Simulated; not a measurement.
# C5H8OSi: results and run times by method

C5H8OSi (SMILES C#CC1COC1[SiH3]) has 15 atoms, and is taken here as neutral and with spin multiplicity 1. A run at the CCSD(T)/def2-SVP level (142 basis functions) needed 89 s, on 2 threads of an AMD EPYC (Zen 3). Every run below took under five minutes.

Neighbour distances include: Si–C 1.91 Å, C–O 1.43 to 1.45 Å, C–C 1.21 to 1.56 Å, Si–H 1.49 Å. Single points, run with an electronic-structure code. Each run used 2 threads of an AMD EPYC (Zen 3).

| Method | Basis | Energy (hartree) | Correlation energy (hartree) | Wall time | Notes |
| --- | --- | --- | --- | --- | --- |
| MP2 | def2-TZVPP (340 functions) | −558.93982 | −1.15792 | 39 s | 11 frozen orbitals |
| CCSD(T) | def2-SVP (142 functions) | −558.41461 | −1.04041 | 89 s | 11 frozen orbitals |

No cost ratio is given, since the runs differ in settings.

Another geometry was used too. Neighbour distances include: Si–C 1.91 Å, C–O 1.42 to 1.45 Å, C–C 1.20 to 1.54 Å, Si–H 1.46 Å. Single point, run with an electronic-structure code. Settings: def2-SVP (142 functions); no search from other starts. r²SCAN-D4 took 6.6 s on 2 threads of an AMD EPYC (Zen 3). Result: energy −559.45231 hartree, HOMO–LUMO gap 5.74 eV.

The CCSD(T)/def2-SVP run was launched with `dft run input.yaml --threads 2 --pin off --max-ram 5220MiB --events-out events.jsonl --progress --plain --runs-dir runs`.

Times are wall-clock times, each measured once on a host shared with other jobs, which makes it rough. The times of the program are those of a development build of December 2026. Unless noted, its times include a search for a lower state from other starts. Results belong to these settings; their convergence is not shown here.
